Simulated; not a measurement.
# SnH6OF2 at 11 levels of theory: results, times and hardware

SnH6OF2 has 10 atoms, and is taken here as neutral and with spin multiplicity 1. A run at the CCSD(T)/def2-TZVPP level (227 basis functions) finished in 97 s, on 8 threads of an Arm Neoverse V1. Every run below took under five minutes.

Neighbour distances: Sn–O 2.02 Å, Sn–H 1.69 to 1.71 Å, F–H 0.95 to 1.00 Å, O–H 0.96 Å. No bond of normal length joins SnH4O, HF and HF, which come within 1.42 Å. The geometry need not be a minimum. Single points, run with an electronic-structure code. Settings: core potential. Each run used 8 threads of an Arm Neoverse V1.

| Method | Basis | Energy (hartree) | Correlation energy (hartree) | HOMO–LUMO gap (eV) | Wall time | Notes |
| --- | --- | --- | --- | --- | --- | --- |
| LDA | def2-TZVPP (227 functions) | −490.77595 | – | – | 0.70 s |  |
| PBE-D4 | def2-TZVPP (227 functions) | −492.69240 | – | – | 1.1 s |  |
| B97M-V | def2-TZVPP (227 functions) | −492.87377 | – | – | 3.8 s |  |
| r²SCAN-D4 | def2-TZVPP (227 functions) | −492.92978 | – | – | 2.0 s |  |
| B3LYP-D4 | def2-TZVPP (227 functions) | −493.06256 | – | – | 1.2 s |  |
| PBE0-D4 | def2-TZVPP (227 functions) | −492.70314 | – | 8.17 | 1.4 s |  |
| ωB97M-V | def2-TZVPP (227 functions) | −492.82924 | – | – | 3.9 s |  |
| PBE-QIDH | def2-TZVPP (227 functions) | −492.47521 | – | – | 2.6 s | 7 frozen orbitals |
| MP2 | def2-QZVPP (433 functions) | −492.16131 | −1.42589 | – | 8.5 s | 7 frozen orbitals |
| RPA@PBE | def2-TZVPP (227 functions) | −492.37613 | −1.71837 | – | 2.9 s | 7 frozen orbitals |
| CCSD(T) | def2-TZVPP (227 functions) | −491.90713 | −1.18660 | – | 97 s | 7 frozen orbitals |

On like hardware and at like settings, PBE-QIDH/def2-TZVPP took about 2.4 times as long as PBE-D4/def2-TZVPP, RPA@PBE/def2-TZVPP about 2.7 times and CCSD(T)/def2-TZVPP about 92 times. No ratio to PBE-D4/def2-TZVPP is drawn for MP2/def2-QZVPP, since the runs differ in settings.

The CCSD(T)/def2-TZVPP run was launched with `dft run in.yaml --threads 8 --pin off --events-out ev --progress --plain --max-ram 19148MiB`.

Each time is the wall time of a single run on a shared host, where other jobs can slow it. The program was a development build of December 2026, and later builds may differ in speed. Unless noted, its times include a search for a lower state from other starts. The results hold for the settings shown, and need not be converged.
